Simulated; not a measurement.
# Rb2ZrF6 at 2 levels of theory: results, times and hardware

The system is a crystal of composition Rb2ZrF6. A relaxation of cell and atoms at the r²SCAN+rVV10 level (9 atoms, 4×4×4 k mesh) took 20 s, on 4 threads of an Arm Neoverse V1. Every run below took under a minute.

Starting cell: 9 atoms, space group Fm-3m, edges of 6.251 Å, angles of 60°, 19.19 Å³ per atom. Relaxation of cell and atoms, run with an electronic-structure code. Settings: plane waves to 500 eV with PAW; a 4×4×4 k mesh; no spin polarisation. r²SCAN+rVV10 took 20 s on 4 threads of an Arm Neoverse V1. Result: relaxed volume 18.09 Å³/atom, gap 7.83 eV.

Starting cell: 9 atoms, space group Fm-3m, edges of 6.017 Å, angles of 60°, 17.11 Å³ per atom. Relaxation of cell and atoms, run with an electronic-structure code. Settings: plane waves to 420 eV with PAW; a 4×4×4 k mesh; no spin polarisation. PBEsol took 12 s on 4 threads of an Arm Neoverse V1. Result: relaxed volume 19.19 Å³/atom, gap 7.18 eV.

The r²SCAN+rVV10 run was launched with `dft run input.yaml --threads 4 --pin off --max-ram 4608MiB --backend cpu --events-out ev --progress --plain --runs-dir out`.

Times are wall-clock times, each measured once on a shared host, where other jobs can slow it. The program was a development build of December 2026, and later builds may differ in speed. Gaps are read on the k mesh, which can miss the band edges. Results belong to these settings; their convergence is not shown here.
